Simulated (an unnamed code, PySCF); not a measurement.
# BeH2 at 2 levels of theory: results, times and hardware

BeH2 has 3 atoms, and is taken here with a charge of −1 and with spin multiplicity 2. A run at the PBE0-D3(BJ)/ma-def2-SVP level (23 basis functions) finished in 0.26 s in PySCF, on 1 thread of an Intel Xeon Platinum 8375C (Ice Lake).

Neighbour distances: Be–H 1.35 Å. Single point, computed with PySCF 2.14.0 (with in-house routines). Settings: ma-def2-SVP (23 functions); unrestricted; density fitting. PBE0-D3(BJ) took 0.26 s on 1 thread of an Intel Xeon Platinum 8375C (Ice Lake). Result: energy −15.84485 hartree.

The highest filled level lies above zero in at least one run, where the extra charge is then held only by the finite basis.

Another geometry was used too. Neighbour distances: Be–H 1.34 to 1.39 Å. The geometry need not be a minimum. Single point with forces, computed with the unnamed code. Settings: def2-SVP (19 functions); unrestricted; wPBEh. Result: energy −15.82475 hartree.

Times are wall-clock times, each measured once on a host shared with other jobs, which makes it rough. Results belong to these settings; their convergence is not shown here.
